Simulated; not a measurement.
# The cost of calculations on AlSiHSO

AlSiHSO (SMILES [O]1[AlH-]2[S+]=[Si]12) has 5 atoms, and is taken here as neutral and with spin multiplicity 1. A run at the CCSD(T)/def2-TZVP level (148 basis functions) finished in 28 s, on 1 thread of an Arm Neoverse V1. Every run below took under a minute.

Neighbour distances include: Si–S 2.27 Å, Al–S 2.18 Å, Al–Si 2.64 Å, Si–O 1.69 Å. Single points, run with an electronic-structure code. Each one ran with 1 thread of an Arm Neoverse V1.
- PBE0 (def2-TZVPD, 181 functions; also forces): 11 s; energy −1005.67766 hartree, HOMO–LUMO gap 4.88 eV, dipole 1.34 D
- CCSD(T) (def2-TZVP, 148 functions; 16 frozen orbitals): 28 s; energy −1004.64359 hartree, correlation energy −0.62067 hartree

No cost ratio is given, since the runs differ in settings.

Another geometry was used too. Neighbour distances include: Si–S 2.38 Å, Al–S 2.18 Å, Al–Si 2.61 Å, Si–O 1.61 Å. Single point, computed with an electronic-structure code. Settings: def2-SVP (73 functions); no search from other starts. r²SCAN-D4 took 2.3 s on 1 thread of an Arm Neoverse V1. Result: energy −1005.58901 hartree.

The CCSD(T)/def2-TZVP run was launched with `dft run input.yaml --threads 1 --pin off --max-ram 2610MiB --events-out events.jsonl --progress --plain --runs-dir runs`.

Each time is the wall time of a single run on a host shared with other jobs, which makes it rough. The times of the program are those of a development build of December 2026. Unless noted, its times include a search for a lower state from other starts. Results belong to these settings; their convergence is not shown here.
